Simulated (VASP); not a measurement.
# The cost of calculations on BaY

The system is a crystal of composition BaY. A run at the r²SCAN level (2 atoms, 6×6×3 k mesh) needed 4.8 min in VASP, with 1 MPI rank on an Intel Xeon. Every run below took under ten minutes.

Cell: 2 atoms, space group P-6m2, edges of 3.817, 3.817 and 6.019 Å, angles of 90°, 90° and 120°, 37.97 Å³ per atom. Single points with forces and stress, computed with VASP 6.6.1. Settings: plane waves to 520 eV with PAW (Ba_sv, Y_sv).

| Method | k mesh | Gap (eV) | Pressure (GPa) | Wall time | Hardware | Notes |
| --- | --- | --- | --- | --- | --- | --- |
| PBE | 8×8×5 | none | 2.6 | 26 s | 1 MPI rank, Intel Xeon Platinum 8488C (Sapphire Rapids) | no spin polarisation; also fields on a grid |
| PBEsol+SOC | 7×7×4 | – | 1.0 | 6.3 min | 1 MPI rank, Intel Xeon Platinum 8259CL (Cascade Lake) | noncollinear spin; also populations |

No ratio is drawn from the two times, since the runs differ in hardware and settings.

Another cell: 2 atoms, edges of 3.817, 3.817 and 6.019 Å, angles of 90°, 90° and 120°, 37.97 Å³ per atom. Single point with forces and stress, run with VASP 6.6.1. Settings: plane waves to 550 eV with PAW (Ba_sv, Y_sv); a 6×6×3 k mesh; no spin polarisation. r²SCAN took 4.8 min with 1 MPI rank on an Intel Xeon. Result: no gap, pressure 2.8 GPa, largest force 0.049 eV/Å.

The time of r²SCAN includes a first step with PBE, which took 76 s.

Each step of the r²SCAN run was launched with `mpirun -np 1 vasp_std > vasp.out`.

Each time is the wall time of a single run on a shared host, where other jobs can slow it. The results hold for the settings shown, and need not be converged.
